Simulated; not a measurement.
# The cost of calculations on FeCuSe2

The system is a crystal of composition FeCuSe2. A run at the r²SCAN level (8 atoms, 7×7×7 k mesh) finished in 4.5 min, on 1 thread of an Arm Neoverse V2, building on an earlier run.

Cell: 8 atoms, space group I-42d, edges of 7.123 Å, angles of 132°, 132° and 70.2°, 24.44 Å³ per atom. Single point with forces, stress and populations, run with an electronic-structure code. Settings: plane waves to 420 eV with PAW; a 4×4×4 k mesh; spin-polarised. PBE took 68 s on 2 threads of an Arm Neoverse V1. Result: no gap, pressure −5.7 GPa, largest force 1.181 eV/Å, net moment 8.25 μB.

The forces show that the atoms are well away from equilibrium.

Another cell: 8 atoms, space group I-42d, edges of 5.558, 5.558 and 6.740 Å, angles of 65.7°, 65.7° and 90°, 21.14 Å³ per atom. Single point with forces, stress, bands on a path, DOS, Bader charges, populations and fields on a grid, computed with an electronic-structure code. Settings: plane waves to 500 eV with PAW; a 7×7×7 k mesh; no spin polarisation; started from an earlier run. r²SCAN took 4.5 min on 1 thread of an Arm Neoverse V2. Result: no gap, pressure −7.2 GPa, largest force 0.826 eV/Å.

The forces show that the atoms are well away from equilibrium.

The r²SCAN run was launched with `dft run input.yaml --threads 1 --pin off --max-ram 2560MiB --backend cpu --events-out ev --progress --plain --runs-dir out`.

Each time is the wall time of a single run on a shared host, where other jobs can slow it. The program was a development build of December 2026, and later builds may differ in speed. Results belong to these settings; their convergence is not shown here.
